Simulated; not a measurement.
# C3H7NSi at 8 levels of theory: results, times and hardware

C3H7NSi (SMILES [SiH3]N=C1CC1) has 12 atoms, and is taken here as neutral and with spin multiplicity 1. A run at the CCSD(T)/def2-TZVPP level (264 basis functions) took 2.8 min, on 4 threads of an Arm Neoverse V1. Every run below took under five minutes.

Neighbour distances include: Si–N 1.74 Å, C–N 1.25 Å, C–C 1.46 to 1.55 Å, Si–H 1.48 to 1.49 Å. Single points, run with an electronic-structure code. Hardware for each run: 4 threads of an Arm Neoverse V1.

| Method | Basis | Energy (hartree) | Correlation energy (hartree) | HOMO–LUMO gap (eV) | Dipole (D) | Wall time | Notes |
| --- | --- | --- | --- | --- | --- | --- | --- |
| PBE-D4 | def2-TZVPP (264 functions) | −462.42240 | – | 3.52 | 2.03 | 2.7 s | also forces |
| r²SCAN-D4 | def2-TZVPP (264 functions) | −462.66281 | – | 3.97 | 2.12 | 5.5 s | also forces |
| B3LYP-D4 | def2-TZVPP (264 functions) | −462.83370 | – | 5.44 | 2.10 | 4.8 s | also forces |
| PBE0-D4 | def2-TZVPP (264 functions) | −462.46669 | – | 5.87 | – | 2.9 s |  |
| ωB97X-V | def2-TZVPP (264 functions) | −462.69470 | – | 10.49 | – | 8.5 s |  |
| B2PLYP | def2-TZVPP (264 functions) | −462.51649 | – | – | – | 6.0 s | 9 frozen orbitals |
| MP2 | def2-QZVPP (508 functions) | −461.96217 | −0.86410 | – | – | 26 s | 9 frozen orbitals |
| CCSD(T) | def2-TZVPP (264 functions) | −461.97313 | −0.89194 | – | – | 2.8 min | 9 frozen orbitals |

At the same numerical settings on the same kind of machine, r²SCAN-D4/def2-TZVPP took about 2.0 times as long as PBE-D4/def2-TZVPP, and B3LYP-D4/def2-TZVPP about 1.8 times. No ratio to PBE-D4/def2-TZVPP is drawn for the other higher levels, since the runs differ in settings.

The CCSD(T)/def2-TZVPP run was launched with `dft run in.yaml --threads 4 --pin off --events-out ev --progress --plain --max-ram 10444MiB`.

Times are wall-clock times, each measured once on a shared host, where other jobs can slow it. The program was a development build of December 2026, and later builds may differ in speed. Unless noted, its times include a search for a lower state from other starts. Results belong to these settings; their convergence is not shown here.
